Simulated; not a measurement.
# How long does PBE0 take for C11H3F6N3S3?

C11H3F6N3S3 has 26 atoms, and is taken here with a charge of −1 and with spin multiplicity 2. A run at the PBE0-D4/def2-TZVP level (749 basis functions) took 26 s, on one NVIDIA H100 GPU and 2 threads of an AMD EPYC 7R13 (Zen 3). Every run below took under a minute.

Neighbour distances include: C–S 1.73 to 1.76 Å, C–F 1.33 to 1.34 Å, C–N 1.30 to 1.36 Å, C–C 1.38 to 1.51 Å. Single points, computed with an electronic-structure code. Settings: def2-TZVP (749 functions); unrestricted; no search from other starts; density fitting. Hardware for each run: one NVIDIA H100 GPU and 2 threads of an AMD EPYC 7R13 (Zen 3).

| Method | Energy (hartree) | Wall time | Notes |
| --- | --- | --- | --- |
| PBE-D4 | −2377.78388 | 18 s | started from an earlier run |
| PBE0-D4 | −2377.86459 | 26 s |  |

No cost ratio is given, since the runs differ in settings. The highest filled level lies above zero in at least one run, where the extra charge is then held only by the finite basis. A busy host probably lengthened the runs of PBE-D4 and PBE0-D4.

The PBE0-D4 run was launched with `dft run in.yaml --threads 2 --pin off --events-out ev --progress --plain --max-ram 32768MiB --backend cuda --devices 0, --max-vram 18GiB`.

Each time is the wall time of a single run on a host shared with other jobs, which makes it rough. Other jobs may have used the GPU too. The times of the program are those of a development build of December 2026. The results hold for the settings shown, and need not be converged.
